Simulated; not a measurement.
# Timings for OsRh3: PBE and r²SCAN

The system is a crystal of composition OsRh3. A run at the r²SCAN level (4 atoms, 12×12×12 k mesh) finished in 75 s, on 1 thread of an Arm Neoverse V1. Every run below took under five minutes.

Cell: 4 atoms, space group Pm-3m, edges of 3.832 Å, angles of 90°, 14.07 Å³ per atom. Single points with forces and stress, run with an electronic-structure code. Settings: no spin polarisation. Each one ran with 1 thread of an Arm Neoverse V1.
- PBE (plane waves to 420 eV with PAW; 4×4×4 mesh): 1.5 s; no gap, pressure 0.9 GPa
- r²SCAN (plane waves to 500 eV with PAW; 12×12×12 mesh; also bands on a path, DOS, Bader charges and populations): 75 s; no gap, pressure −6.6 GPa

No cost ratio is given, since the runs differ in settings.

The r²SCAN run was launched with `dft run input.yaml --threads 1 --pin off --max-ram 3072MiB --backend cpu --events-out ev --progress --plain --runs-dir out`.

Times are wall-clock times, each measured once on a host shared with other jobs, which makes it rough. The program was a development build of December 2026, and later builds may differ in speed. The results hold for the settings shown, and need not be converged.
